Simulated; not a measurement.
# The cost of calculations on CH6BFO2Si

CH6BFO2Si (SMILES CBO[SiH](O)F) has 12 atoms, and is taken here as neutral and with spin multiplicity 1. A run at the CCSD(T)/def2-TZVPP level (281 basis functions) finished in 2.4 min, on 4 threads of an AMD EPYC 9R45 (Zen 5). Every run below took under five minutes.

Neighbour distances include: Si–F 1.59 Å, Si–O 1.62 to 1.63 Å, B–O 1.36 Å, B–C 1.56 Å. Single points, computed with an electronic-structure code. Hardware for each run: 4 threads of an AMD EPYC 9R45 (Zen 5).

| Method | Basis | Energy (hartree) | Correlation energy (hartree) | HOMO–LUMO gap (eV) | Dipole (D) | Wall time | Notes |
| --- | --- | --- | --- | --- | --- | --- | --- |
| PBE-D4 | def2-TZVPP (281 functions) | −606.21707 | – | 5.81 | 1.43 | 1.6 s | also forces |
| r²SCAN-D4 | def2-TZVPP (281 functions) | −606.54462 | – | 6.55 | 1.47 | 2.5 s | also forces |
| B3LYP-D4 | def2-TZVPP (281 functions) | −606.76931 | – | 7.87 | 1.42 | 3.1 s | also forces |
| PBE0-D4 | def2-TZVPP (281 functions) | −606.26285 | – | 8.31 | – | 1.8 s |  |
| ωB97X-V | def2-TZVPP (281 functions) | −606.57642 | – | 13.00 | – | 4.3 s |  |
| B2PLYP | def2-TZVPP (281 functions) | −606.39733 | – | – | – | 3.4 s | 10 frozen orbitals |
| MP2 | def2-QZVPP (535 functions) | −605.76506 | −1.20184 | – | – | 14 s | 10 frozen orbitals |
| CCSD(T) | def2-TZVPP (281 functions) | −605.72198 | −1.18423 | – | – | 2.4 min | 10 frozen orbitals |

On like hardware and at like settings, r²SCAN-D4/def2-TZVPP took about 1.6 times as long as PBE-D4/def2-TZVPP, and B3LYP-D4/def2-TZVPP about 2.0 times. No ratio to PBE-D4/def2-TZVPP is drawn for the other higher levels, since the runs differ in settings.

The CCSD(T)/def2-TZVPP run was launched with `dft run in.yaml --threads 4 --pin off --events-out ev --progress --plain --max-ram 10444MiB`.

Times are wall-clock times, each measured once on a host shared with other jobs, which makes it rough. The program was a development build of December 2026, and later builds may differ in speed. Unless noted, its times include a search for a lower state from other starts. Results belong to these settings; their convergence is not shown here.
